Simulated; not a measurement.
[The picture that belongs here is missing.]

*NbB2. Isosurface of the ELF at 0.7 (purple), seen at an oblique angle. Core shells and regions of very low density are left out. Sticks mark near contacts.*

Space group P6/mmm; changed on purpose from its base cell (strain -0.025 along x and y, -0.025 along z, atoms carried along); computed pressure about 28 GPa in this cell; computed without spin polarisation.

Method: DFT LDA, scalar-relativistic, plane waves, PAW.

Question: Describe the localisation domains.

Answer: The surface consists of three regions between bonded B–B atoms (shared pairs), counted in one cell of 3 atoms. Any copies at cell faces, edges or corners count once. Along the contacts the grid gives the following. B–B (1.73 Å): the ELF peaks at about 0.85 between the atoms. Nb–B (2.36 Å): the ELF peaks at about 0.60 in the valence shell of B, 0.8 Å from its nucleus, and is about 0.20 at the midpoint (no localised pair shows between them).

Question: Does the calculation make it a metal, or give it a gap?

Answer: It is metallic.

Timing: the LDA single point behind this (3 atoms in its input) needed 4.4 s of wall time on one thread (processor not recorded). The program was a development build.
